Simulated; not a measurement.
# Timings for AlSiH5OClF: PBE and B3LYP

AlSiH5OClF has 10 atoms, and is taken here as neutral and with spin multiplicity 1. A geometry optimisation at the B3LYP/cc-pVDZ level (107 basis functions) finished in 85 s, on 2 threads of an Arm Neoverse V1. Every run below took under five minutes.

Neighbour distances at the start include: Al–Cl 2.20 Å, Al–F 1.68 Å, Al–O 1.72 Å, Si–H 1.48 to 1.49 Å. No bond of normal length joins AlHOClF and SiH4, which come within 2.15 Å. Geometry optimisation, computed with an electronic-structure code. Settings: cc-pVDZ (107 functions). B3LYP took 85 s on 2 threads of an Arm Neoverse V1. Result: energy −1170.43636 hartree, dipole 2.64 D.

Neighbour distances at the start include: Al–Cl 2.10 Å, Al–F 1.68 Å, Al–O 1.71 Å, Si–H 1.49 to 1.50 Å. No bond of normal length joins AlHOClF and SiH4, which come within 2.14 Å. Geometry optimisation, computed with an electronic-structure code. Settings: def2-SVP (107 functions). PBE took 64 s on 2 threads of an AMD EPYC 7B13 (Zen 3). Result: energy −1169.26215 hartree, dipole 3.29 D.

The B3LYP/cc-pVDZ run was launched with `dft run input.yaml --threads 2 --pin off --max-ram 3072MiB --backend cpu --events-out ev --progress --plain --runs-dir out`.

Each time is the wall time of a single run on a host shared with other jobs, which makes it rough. The program was a development build of December 2026, and later builds may differ in speed. Unless noted, its times include a search for a lower state from other starts. Results belong to these settings; their convergence is not shown here.
